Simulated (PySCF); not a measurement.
# Timings for C8H12Cl2Se: ωB97X-D and PBE0

C8H12Cl2Se (SMILES CC(Cl)=C(C)[Se]C(C)=C(C)Cl) has 23 atoms, and is taken here as neutral and with spin multiplicity 1. An NMR calculation at the PBE0/pcSseg-1 level (285 basis functions) took 87 s in PySCF, on 1 thread of an Arm Neoverse V1. Every run below took under five minutes.

Neighbour distances: C–Se 1.92 Å, C–Cl 1.75 Å, C–C 1.35 to 1.49 Å, C–H 1.10 Å. NMR calculations, computed with PySCF 2.14.0 (with in-house routines). Settings: pcSseg-1 (285 functions); density fitting. Hardware for each run: 1 thread of an Arm Neoverse V1.
- PBE0 (also field gradients): 87 s; mean C shielding 100.5 ppm, mean H shielding 28.98 ppm, HOMO–LUMO gap 5.81 eV
- ωB97X-D: 2.2 min; mean C shielding 100.4 ppm, mean H shielding 29.14 ppm, HOMO–LUMO gap 9.32 eV

No cost ratio is given, since the runs differ in settings.

Times are wall-clock times, each measured once on a shared host, where other jobs can slow it. The results hold for the settings shown, and need not be converged.
